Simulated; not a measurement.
# How long does r²SCAN take for Sr2AuBi?

The system is a crystal of composition Sr2AuBi. A relaxation of cell and atoms at the r²SCAN level (4 atoms, 8×8×8 k mesh) took 41 s, on 1 thread of an Arm Neoverse V2. Every run below took under a minute.

Starting cell: 4 atoms, space group Fm-3m, edges of 5.643 Å, angles of 60°, 31.77 Å³ per atom. Relaxations of cell and atoms, run with an electronic-structure code. Settings: an 8×8×8 k mesh; no spin polarisation.
- PBE (plane waves to 420 eV with PAW): 24 s on 1 thread of an Arm Neoverse V1; relaxed volume 32.11 Å³/atom, gap 0.41 eV
- r²SCAN (plane waves to 500 eV with PAW): 41 s on 1 thread of an Arm Neoverse V2; relaxed volume 31.60 Å³/atom, gap 0.77 eV

No ratio is drawn from the two times, since the runs differ in hardware and settings.

The r²SCAN run was launched with `dft run input.yaml --threads 1 --pin off --max-ram 2560MiB --backend cpu --events-out ev --progress --plain --runs-dir out`.

Each time is the wall time of a single run on a host shared with other jobs, which makes it rough. The times of the program are those of a development build of December 2026. Gaps are read on the k mesh, which can miss the band edges. Results belong to these settings; their convergence is not shown here.
